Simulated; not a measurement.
# Timings for Ga8Sb7As: PBEsol and r²SCAN

The system is a periodic cell of composition Ga8Sb7As. A run at the r²SCAN level (64 atoms, 1×1×1 shifted k mesh) needed 24 s, on one NVIDIA H100 GPU and 4 threads of an AMD EPYC 7R13 (Zen 3).

Cell: 64 atoms, edges of 12.110 Å, angles of 90°, 27.75 Å³ per atom. Single point with forces, populations and analysis of states, run with an electronic-structure code. Settings: plane waves to 500 eV with PAW; a 1×1×1 shifted k mesh; no spin polarisation; symmetry off. r²SCAN took 24 s on one NVIDIA H100 GPU and 4 threads of an AMD EPYC 7R13 (Zen 3). Result: gap 1.06 eV, largest force 0.027 eV/Å.

Starting cell: 64 atoms, edges of 12.118 Å, angles of 90°, 27.80 Å³ per atom. Relaxation of the atoms and part of the cell, computed with an electronic-structure code. Further output: populations. Settings: plane waves to 420 eV with PAW; a 1×1×1 shifted k mesh; no spin polarisation; symmetry off. PBEsol took 36 s on one NVIDIA H100 GPU and 4 threads of an AMD EPYC 7R13 (Zen 3). Result: relaxed volume 27.75 Å³/atom, gap 0.68 eV.

The r²SCAN run was launched with `dft run in.yaml --threads 4 --pin off --max-ram 61750MiB --runs-dir r --events-out ev --progress --plain --backend cuda --devices 0, --max-vram 37GiB`.

Times are wall-clock times, each measured once on a shared host, where other jobs can slow it. Other jobs may have used the GPU too. The times of the program are those of a development build of December 2026. Gaps are read on the k mesh, which can miss the band edges. The results hold for the settings shown, and need not be converged.
